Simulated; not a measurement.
# What PBE and RPA@PBE cost for C6H10CoO6

C6H10CoO6 has 23 atoms, and is taken here as neutral and with spin multiplicity 4, which need not be its ground state. A run at the RPA@PBE/def2-TZVP level (477 basis functions) finished in 7.0 s, on one NVIDIA H100 GPU and 2 threads of an AMD EPYC 7R13 (Zen 3), building on an earlier run. Every run below took under a minute.

Neighbour distances include: Co–O 1.97 to 2.13 Å, C–O 1.26 to 1.29 Å, C–C 1.40 to 1.42 Å, O–H 0.98 to 1.02 Å. No bond of normal length joins C6H8CoO5 and H2O, which come within 1.67 Å. Single points, computed with an electronic-structure code. Settings: unrestricted; no search from other starts. Hardware for each run: one NVIDIA H100 GPU and 2 threads of an AMD EPYC 7R13 (Zen 3).
- PBE-D4 (def2-TZVP, 477 functions; density fitting; started from an earlier run; also forces): 7.5 s; energy −2068.19396 hartree, dipole 1.28 D
- r²SCAN-D4 (def2-TZVP, 477 functions; density fitting; started from an earlier run): 11 s; energy −2068.82250 hartree
- PBE0-D4 (def2-TZVP, 477 functions; density fitting; started from an earlier run): 6.0 s; energy −2068.19572 hartree
- B2PLYP (cc-pVDZ, 261 functions; 17 frozen orbitals; also forces): 12 s; energy −2068.11120 hartree
- MP2 (def2-TZVP, 477 functions; 17 frozen orbitals; started from an earlier run): 7.0 s; energy −2066.85147 hartree, correlation energy −2.85033 hartree
- RPA@PBE (def2-TZVP, 477 functions; 17 frozen orbitals; started from an earlier run): 7.0 s; energy −2068.14404 hartree, correlation energy −4.43334 hartree

No ratio to PBE-D4/def2-TZVP is drawn for the higher levels, since the runs differ in settings.

The RPA@PBE/def2-TZVP run was launched with `dft run in.yaml --threads 2 --pin off --events-out ev --progress --plain --max-ram 22528MiB --backend cuda --devices 0, --max-vram 18GiB`.

Times are wall-clock times, each measured once on a host shared with other jobs, which makes it rough. Other jobs may have used the GPU too. The program was a development build of December 2026, and later builds may differ in speed. Results belong to these settings; their convergence is not shown here.
